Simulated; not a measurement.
# How long does r²SCAN take for Hg2GeO4?

The system is a crystal of composition Hg2GeO4. A run at the r²SCAN level (14 atoms, 5×5×5 k mesh) needed 2.6 min, on 1 thread of an Intel Xeon 6975P-C (Granite Rapids), building on an earlier run. Every run below took under ten minutes.

Starting cell: 14 atoms, space group Fddd, edges of 7.813, 6.624 and 6.242 Å, angles of 74.7°, 54.9° and 50.4°, 14.35 Å³ per atom. Relaxation of cell and atoms, run with an electronic-structure code. Settings: plane waves to 420 eV with PAW; a 4×4×4 k mesh; no spin polarisation. PBE took 4.9 min on 1 thread of an Arm Neoverse V2. Result: relaxed volume 16.21 Å³/atom, gap 1.28 eV.

Another cell: 14 atoms, space group Fddd, edges of 6.217, 6.597 and 6.217 Å, angles of 74.7°, 63.9° and 105.3°, 14.17 Å³ per atom. Single point with forces, stress, bands on a path, DOS, Bader charges, populations and fields on a grid, computed with an electronic-structure code. Settings: plane waves to 500 eV with PAW; a 5×5×5 k mesh; no spin polarisation; started from an earlier run. r²SCAN took 2.6 min on 1 thread of an Intel Xeon 6975P-C (Granite Rapids). Result: gap 1.42 eV, pressure 3.9 GPa, largest force 0.296 eV/Å.

The r²SCAN run was launched with `dft run input.yaml --threads 1 --pin off --max-ram 2560MiB --backend cpu --events-out ev --progress --plain --runs-dir out`.

Times are wall-clock times, each measured once on a host shared with other jobs, which makes it rough. The program was a development build of December 2026, and later builds may differ in speed. Gaps are read on the k mesh, which can miss the band edges. Results belong to these settings; their convergence is not shown here.
